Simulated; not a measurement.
# The cost of calculations on C2H10Si

C2H10Si has 13 atoms, and is taken here as neutral and with spin multiplicity 1. A run at the CCSD(T)/def2-TZVPP level (244 basis functions) finished in 1.9 min, on 4 threads of an AMD EPYC. Every run below took under five minutes.

Neighbour distances: Si–C 1.87 Å, Si–H 1.49 Å, C–H 1.09 Å, H–H 0.75 Å. No bond of normal length joins C2H8Si and H2, which come within 2.73 Å. The geometry need not be a minimum. Single points, run with an electronic-structure code. Each one ran with 4 threads of an AMD EPYC.

| Method | Basis | Energy (hartree) | Correlation energy (hartree) | HOMO–LUMO gap (eV) | Wall time | Notes |
| --- | --- | --- | --- | --- | --- | --- |
| BLYP-D4 | def2-TZVPP (244 functions) | −371.69542 | – | – | 4.5 s |  |
| PBE-D4 | def2-TZVPP (244 functions) | −371.46953 | – | – | 4.9 s |  |
| B97M-V | def2-TZVPP (244 functions) | −371.67658 | – | – | 13 s |  |
| r²SCAN-D4 | def2-TZVPP (244 functions) | −371.66640 | – | – | 6.0 s |  |
| HF | STO-3G (29 functions) | −366.21746 | – | – | 0.31 s |  |
| B3LYP-D4 | def2-TZVPP (244 functions) | −371.79811 | – | – | 4.7 s |  |
| PBE0-D4 | def2-TZVPP (244 functions) | −371.52173 | – | 9.91 | 5.0 s |  |
| ωB97M-V | def2-TZVPP (244 functions) | −371.65086 | – | – | 14 s |  |
| PBE-QIDH | def2-TZVPP (244 functions) | −371.42408 | – | – | 10 s | 7 frozen orbitals |
| MP2 | def2-QZVPP (484 functions) | −371.09044 | −0.56001 | – | 37 s | 7 frozen orbitals |
| RPA@PBE | def2-TZVPP (244 functions) | −371.44946 | −0.96795 | – | 8.0 s | 7 frozen orbitals |
| CCSD(T) | def2-TZVPP (244 functions) | −371.11861 | −0.60192 | – | 1.9 min | 7 frozen orbitals |

At the same numerical settings on the same kind of machine, PBE-QIDH/def2-TZVPP took about 2.0 times as long as PBE-D4/def2-TZVPP, RPA@PBE/def2-TZVPP about 1.6 times and CCSD(T)/def2-TZVPP about 24 times. No ratio to PBE-D4/def2-TZVPP is drawn for MP2/def2-QZVPP, since the runs differ in settings.

The CCSD(T)/def2-TZVPP run was launched with `dft run in.yaml --threads 4 --pin off --events-out ev --progress --plain --max-ram 9574MiB`.

Times are wall-clock times, each measured once on a shared host, where other jobs can slow it. The times of the program are those of a development build of December 2026. Unless noted, its times include a search for a lower state from other starts. The results hold for the settings shown, and need not be converged.
